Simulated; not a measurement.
# C7H5P at 4 levels of theory: results, times and hardware

C7H5P (SMILES P#Cc1ccccc1) has 13 atoms, and is taken here as neutral and with spin multiplicity 1. A run at the CCSD(T)/def2-SVP level (141 basis functions) needed 26 s, on 4 threads of an Arm Neoverse V1. Every run below took under a minute.

Neighbour distances: C–P 1.55 Å, C–C 1.39 to 1.42 Å, C–H 1.09 Å. Single points, computed with an electronic-structure code. Each one ran with 4 threads of an Arm Neoverse V1.
- PBE0 (def2-SVPD, 204 functions; also forces): 5.4 s; energy −610.32072 hartree, HOMO–LUMO gap 4.85 eV, dipole 1.77 D
- MP2 (def2-TZVPP, 329 functions; 12 frozen orbitals): 10 s; energy −610.01859 hartree, correlation energy −1.23301 hartree
- CCSD(T) (def2-SVP, 141 functions; 12 frozen orbitals): 26 s; energy −609.48662 hartree, correlation energy −1.10847 hartree

No ratio to PBE0/def2-SVPD is drawn for MP2/def2-TZVPP or CCSD(T)/def2-SVP, since the runs differ in settings.

Another geometry was used too. Neighbour distances: C–P 1.56 Å, C–C 1.38 to 1.40 Å, C–H 1.08 Å. Single point, computed with an electronic-structure code. Settings: def2-SVP (141 functions); no search from other starts. r²SCAN-D4 took 1.9 s on 4 threads of an Arm Neoverse V1. Result: energy −610.57937 hartree.

The CCSD(T)/def2-SVP run was launched with `dft run input.yaml --threads 4 --pin off --max-ram 7830MiB --events-out events.jsonl --progress --plain --runs-dir runs`.

Times are wall-clock times, each measured once on a host shared with other jobs, which makes it rough. The program was a development build of December 2026, and later builds may differ in speed. Unless noted, its times include a search for a lower state from other starts. The results hold for the settings shown, and need not be converged.
